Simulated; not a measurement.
How long does PBE0 take for AlF6?

AlF6 has 7 atoms, and is taken here with a charge of −2 and with spin multiplicity 2. A run at the PBE0-D4/def2-TZVPD level (283 basis functions) finished in 83 s, on 4 threads of an Intel Xeon at 2.5 GHz. Every run below took under five minutes.

Neighbour distances: Al–F 1.90 Å. Single points, computed with an electronic-structure code. Settings: def2-TZVPD (283 functions); unrestricted; no search from other starts. Hardware for each run: 4 threads of an Intel Xeon at 2.5 GHz.

Method   Energy (hartree)  Wall time  Notes
PBE-D4   −841.33141        17 s       started from an earlier run
HF       −838.95652        2.2 min    started from an earlier run
PBE0-D4  −841.29598        83 s

No ratio to PBE-D4 is drawn for PBE0-D4, since the runs differ in settings. The highest filled level lies above zero in at least one run, where the extra charge is then held only by the finite basis.

The starting geometry is the same as above. Geometry optimisation, computed with an electronic-structure code. Settings: def2-SVPD (162 functions); unrestricted; no search from other starts. r²SCAN-D4 took 37 s on 4 threads of an Intel Xeon at 2.5 GHz. Result: energy −840.96881 hartree.

The highest filled level lies above zero in at least one run, where the extra charge is then held only by the finite basis.

The PBE0-D4/def2-TZVPD run was launched with:
    dft run in.yaml --threads 4 --pin off --events-out ev --progress --plain --max-ram 4787MiB

Times are wall-clock times, each measured once on a shared host, where other jobs can slow it. The program was a development build of December 2026, and later builds may differ in speed. Results belong to these settings; their convergence is not shown here.
